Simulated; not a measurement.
How long does CCSD(T) take for C3H7BO?

C3H7BO (SMILES CBC=CO) has 12 atoms, and is taken here as neutral and with spin multiplicity 1. A run at the CCSD(T)/def2-TZVPP level (253 basis functions) needed 35 s, on 4 threads of an Intel Xeon 6975P-C (Granite Rapids). Every run below took under five minutes.

Neighbour distances include: C–O 1.34 Å, C–C 1.34 Å, B–C 1.52 to 1.57 Å, O–H 0.96 Å. Single points, run with an electronic-structure code. Each one ran with 4 threads of an Intel Xeon 6975P-C (Granite Rapids).

Method        Basis                       Energy (hartree)  Correlation energy (hartree)  HOMO–LUMO gap (eV)  Dipole (D)  Wall time  Notes
BLYP-D4       def2-TZVPP (253 functions)  −218.60215        –                             4.08                –           1.1 s
revPBE-D4     def2-TZVPP (253 functions)  −218.63061        –                             4.12                –           1.1 s
B97M-V        def2-TZVPP (253 functions)  −218.66611        –                             4.58                –           3.1 s
r²SCAN-D4     def2-TZVPP (253 functions)  −218.54502        –                             4.53                3.11        1.9 s      also forces
CAM-B3LYP-D4  def2-TZVPP (253 functions)  −218.56746        –                             8.48                –           1.5 s
HSE06-D4      def2-TZVPP (253 functions)  −218.40092        –                             5.33                –           1.4 s
PBE0-D4       def2-TZVPP (253 functions)  −218.41384        –                             6.11                –           1.2 s
PBE-QIDH      def2-TZVPP (253 functions)  −218.37294        –                             –                   –           2.7 s      5 frozen orbitals
MP2           def2-QZVPP (495 functions)  −218.19965        −0.89362                      –                   –           12 s       5 frozen orbitals
RPA@PBE       def2-TZVPP (253 functions)  −218.62660        −1.38266                      –                   –           2.6 s      5 frozen orbitals
CCSD(T)       def2-TZVPP (253 functions)  −218.20854        −0.91273                      –                   –           35 s       5 frozen orbitals

With matching settings and hardware, PBE-QIDH/def2-TZVPP took about 2.6 times as long as BLYP-D4/def2-TZVPP, RPA@PBE/def2-TZVPP about 2.5 times and CCSD(T)/def2-TZVPP about 33 times. No ratio to BLYP-D4/def2-TZVPP is drawn for r²SCAN-D4/def2-TZVPP or MP2/def2-QZVPP, since the runs differ in settings.

Neighbour distances at the start include: C–O 1.34 Å, C–C 1.31 Å, B–C 1.54 to 1.56 Å, O–H 0.98 Å. Geometry optimisations, run with an electronic-structure code.

Method     Basis                     Energy (hartree)  Dipole (D)  Wall time  Hardware
PBE-D4     def2-SVP (105 functions)  −218.14204        3.40        8.5 s      4 threads, Intel Xeon 6975P-C (Granite Rapids)
r²SCAN-D4  6-31G (59 functions)      −218.38738        3.24        86 s       1 thread, Arm Neoverse V2
PBE0-D4    cc-pVDZ (105 functions)   −218.33869        3.24        25 s       2 threads, AMD EPYC 9R14 (Zen 4)

No ratio to PBE-D4/def2-SVP is drawn for r²SCAN-D4/6-31G or PBE0-D4/cc-pVDZ, since the runs differ in hardware and settings.

The PBE0-D4/cc-pVDZ run was launched with:
    dft run input.yaml --threads 2 --pin off --max-ram 3072MiB --backend cpu --events-out ev --progress --plain --runs-dir out

Each time is the wall time of a single run on a host shared with other jobs, which makes it rough. The times of the program are those of a development build of December 2026. Unless noted, its times include a search for a lower state from other starts. The results hold for the settings shown, and need not be converged.
